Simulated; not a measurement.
# HgI2 at 3 levels of theory: results, times and hardware

The system is a crystal of composition HgI2. A run at the r²SCAN level (6 atoms, 6×6×6 k mesh) took 34 s, on 2 threads of an Arm Neoverse V2. Every run below took under five minutes.

Cell: 6 atoms, space group I4_1/amd, edges of 7.376 Å, angles of 122.5°, 122.5° and 85.8°, 45.38 Å³ per atom. Single points with forces, stress and bands on a path, computed with an electronic-structure code. Settings: a 6×6×6 k mesh; no spin polarisation. Each run used 2 threads of an Arm Neoverse V2.

| Method | Basis | Gap (eV) | Pressure (GPa) | Largest force (eV/Å) | Wall time |
| --- | --- | --- | --- | --- | --- |
| PBE | PAW, 420 eV | 2.24 | 0.8 | 0.145 | 13 s |
| r²SCAN | PAW, 500 eV | 2.53 | 0.0 | 0.002 | 34 s |

No ratio is drawn from the two times, since the runs differ in settings.

Starting cell: 6 atoms, space group I4_1/amd, edges of 7.211 Å, angles of 124.3°, 124.3° and 82.7°, 40.94 Å³ per atom. Relaxation of cell and atoms, computed with an electronic-structure code. Further output: fields on a grid. Settings: plane waves to 500 eV with PAW; a 6×6×6 k mesh; no spin polarisation. r²SCAN+rVV10 took 3.5 min on 2 threads of an Arm Neoverse V2. Result: relaxed volume 40.84 Å³/atom, gap 1.98 eV.

The r²SCAN run was launched with `dft run input.yaml --threads 2 --pin off --max-ram 3686MiB --backend cpu --events-out ev --progress --plain --runs-dir out`.

Each time is the wall time of a single run on a shared host, where other jobs can slow it. The times of the program are those of a development build of December 2026. Gaps are read on the k mesh, which can miss the band edges. The results hold for the settings shown, and need not be converged.
